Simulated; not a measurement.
# The cost of calculations on YSc3O6

The system is a crystal of composition YSc3O6. A run at the r²SCAN level (10 atoms, 6×6×6 k mesh) took 49 s, on 4 threads of an Intel Xeon 6975P-C (Granite Rapids).

Cell: 10 atoms, space group R3, edges of 5.768 Å, angles of 56.6°, 12.52 Å³ per atom. Single points, computed with an electronic-structure code. Settings: a 6×6×6 k mesh; no spin polarisation. Each run used 4 threads of an Intel Xeon 6975P-C (Granite Rapids).

| Method | Basis | Gap (eV) | Pressure (GPa) | Largest force (eV/Å) | Wall time | Notes |
| --- | --- | --- | --- | --- | --- | --- |
| PBE | PAW, 420 eV | 4.33 | – | – | 4.7 s | started from an earlier run; also analysis of states |
| PBEsol | PAW, 420 eV | 4.28 | −5.5 | 0.091 | 38 s | also forces, stress, bands on a path, DOS, Bader charges, populations and fields on a grid |
| r²SCAN | PAW, 500 eV | 4.86 | −3.0 | 0.078 | 49 s | also forces, stress, bands on a path, DOS, Bader charges, populations and fields on a grid |

No ratio to PBE is drawn for r²SCAN, since the runs differ in settings.

The r²SCAN run was launched with `dft run input.yaml --threads 4 --pin off --max-ram 8192MiB --backend cpu --events-out ev --progress --plain --runs-dir out`.

Times are wall-clock times, each measured once on a shared host, where other jobs can slow it. The times of the program are those of a development build of December 2026. Gaps are read on the k mesh, which can miss the band edges. Results belong to these settings; their convergence is not shown here.
